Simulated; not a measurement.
Timings for AlSnPH6: PBE0 and CCSD(T)

AlSnPH6 has 9 atoms, and is taken here as neutral and with spin multiplicity 1. A run at the CCSD(T)/def2-TZVP level (160 basis functions) took 12 s, on 2 threads of an Intel Xeon 6975P-C (Granite Rapids).

Neighbour distances include: Sn–P 2.61 Å, Al–Sn 2.88 Å, Sn–H 1.95 to 1.97 Å, P–H 1.43 Å. Single points, run with an electronic-structure code. Settings: core potential. Hardware for each run: 2 threads of an Intel Xeon 6975P-C (Granite Rapids).

Method   Basis                       Energy (hartree)  Correlation energy (hartree)  HOMO–LUMO gap (eV)  Dipole (D)  Wall time  Notes
PBE0     def2-TZVPD (196 functions)  −801.45792        –                             4.40                2.04        4.2 s      also forces
CCSD(T)  def2-TZVP (160 functions)   −800.13402        −0.62745                      –                   –           12 s       14 frozen orbitals

No cost ratio is given, since the runs differ in settings.

The CCSD(T)/def2-TZVP run was launched with:
    dft run input.yaml --threads 2 --pin off --max-ram 4350MiB --events-out events.jsonl --progress --plain --runs-dir runs

Times are wall-clock times, each measured once on a shared host, where other jobs can slow it. The program was a development build of December 2026, and later builds may differ in speed. Unless noted, its times include a search for a lower state from other starts. Results belong to these settings; their convergence is not shown here.
